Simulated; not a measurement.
# C2H2F: results and run times by method

C2H2F (SMILES C=[C]F) has 5 atoms, and is taken here as neutral and with spin multiplicity 4, which need not be its ground state. A run at the full CI/STO-3G level (17 basis functions) needed 14 s, on 1 thread of an AMD EPYC 9R45 (Zen 5).

Neighbour distances: C–F 1.30 Å, C–C 1.31 Å, C–H 1.08 to 1.09 Å. Single points, run with an electronic-structure code. Settings: STO-3G (17 functions); unrestricted. Each one ran with 1 thread of an AMD EPYC 9R45 (Zen 5).

| Method | Energy (hartree) | Correlation energy (hartree) | Wall time | Notes |
| --- | --- | --- | --- | --- |
| PBE | −174.34647 | – | 0.56 s |  |
| SVWN5 | −173.15296 | – | 0.28 s |  |
| r²SCAN | −174.49407 | – | 1.2 s |  |
| HF | −173.75848 | – | 0.06 s |  |
| HSE06 | −174.37938 | – | 0.74 s |  |
| PBE0 | −174.38753 | – | 0.56 s |  |
| ωB97M-V | −174.53224 | – | 6.0 s |  |
| B2PLYP | −174.31244 | – | 0.56 s | 3 frozen orbitals |
| MP2 | −173.83013 | −0.07165 | 0.06 s | 3 frozen orbitals |
| RPA@PBE | −173.92138 | −0.19182 | 0.60 s | 3 frozen orbitals |
| CCSD(T) | −173.86198 | −0.10350 | 0.12 s | 3 frozen orbitals |
| CCSDT | −173.86278 | −0.10430 | 0.58 s | 3 frozen orbitals |
| CCSDT(Q) | −173.86277 | −0.10429 | 0.80 s | 3 frozen orbitals |
| CCSDTQ | −173.86269 | −0.10422 | 48 s | 3 frozen orbitals |
| full CI | −173.86264 | – | 14 s | 3 frozen orbitals |

No ratio to PBE is drawn for the higher levels, because of different settings or searches for a lower state. CCSDTQ lies 0.71 millihartree below CCSD(T).

The full CI run was launched with `dft run input.yaml --threads 1 --pin off --max-ram 2610MiB --events-out events.jsonl --progress --plain --runs-dir runs`.

Each time is the wall time of a single run on a host shared with other jobs, which makes it rough. The times of the program are those of a development build of December 2026. Unless noted, its times include a search for a lower state from other starts. Results belong to these settings; their convergence is not shown here.
